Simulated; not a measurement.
HfNCl: results and run times by method

The system is a crystal of composition HfNCl. A relaxation of cell and atoms at the r²SCAN+rVV10 level (6 atoms, 12×12×2 k mesh) needed 87 s, on 2 threads of an Intel Xeon 6975P-C (Granite Rapids).

Starting cell: 6 atoms, space group P6_3mc, edges of 3.373, 3.373 and 11.363 Å, angles of 90°, 90° and 120°, 18.66 Å³ per atom. Relaxation of cell and atoms, run with an electronic-structure code. Settings: plane waves to 500 eV with PAW; a 12×12×2 k mesh; no spin polarisation. r²SCAN+rVV10 took 87 s on 2 threads of an Intel Xeon 6975P-C (Granite Rapids). Result: relaxed volume 17.70 Å³/atom, gap 3.83 eV.

Starting cell: 6 atoms, edges of 3.354, 3.343 and 11.446 Å, angles of 89.6°, 91.3° and 119.5°, 18.62 Å³ per atom. Relaxation of cell and atoms, computed with an electronic-structure code. Settings: plane waves to 420 eV with PAW; a 6×6×2 k mesh; no spin polarisation. PBEsol took 63 s on 2 threads of an Arm Neoverse V2. Result: relaxed volume 18.74 Å³/atom, gap 3.69 eV.

The r²SCAN+rVV10 run was launched with:
    dft run input.yaml --threads 2 --pin off --max-ram 2211MiB --backend cpu --events-out ev --progress --plain --runs-dir out

Each time is the wall time of a single run on a shared host, where other jobs can slow it. The program was a development build of December 2026, and later builds may differ in speed. Gaps are read on the k mesh, which can miss the band edges. The results hold for the settings shown, and need not be converged.
